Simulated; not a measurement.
# HgCdO2: results and run times by method

The system is a crystal of composition HgCdO2. A relaxation of cell and atoms at the r²SCAN+rVV10 level (4 atoms, 8×8×8 k mesh) finished in 37 s, on 2 threads of an AMD EPYC 7R13 (Zen 3).

Starting cell: 4 atoms, space group R-3m, edges of 6.510 Å, angles of 31°, 16.24 Å³ per atom. Relaxation of cell and atoms, computed with an electronic-structure code. Settings: plane waves to 500 eV with PAW; an 8×8×8 k mesh; no spin polarisation. r²SCAN+rVV10 took 37 s on 2 threads of an AMD EPYC 7R13 (Zen 3). Result: relaxed volume 16.12 Å³/atom, gap 0.87 eV.

Starting cell: 4 atoms, space group R-3m, edges of 5.952 Å, angles of 33.4°, 14.24 Å³ per atom. Relaxation of cell and atoms, computed with an electronic-structure code. Settings: plane waves to 420 eV with PAW; an 18×18×18 k mesh; no spin polarisation. PBE took 2.7 min on 1 thread of an Arm Neoverse V1. Result: relaxed volume 14.24 Å³/atom, no gap.

The r²SCAN+rVV10 run was launched with `dft run input.yaml --threads 2 --pin off --max-ram 20275MiB --backend cpu --events-out ev --progress --plain --runs-dir out`.

Each time is the wall time of a single run on a host shared with other jobs, which makes it rough. The times of the program are those of a development build of December 2026. Gaps are read on the k mesh, which can miss the band edges. Results belong to these settings; their convergence is not shown here.
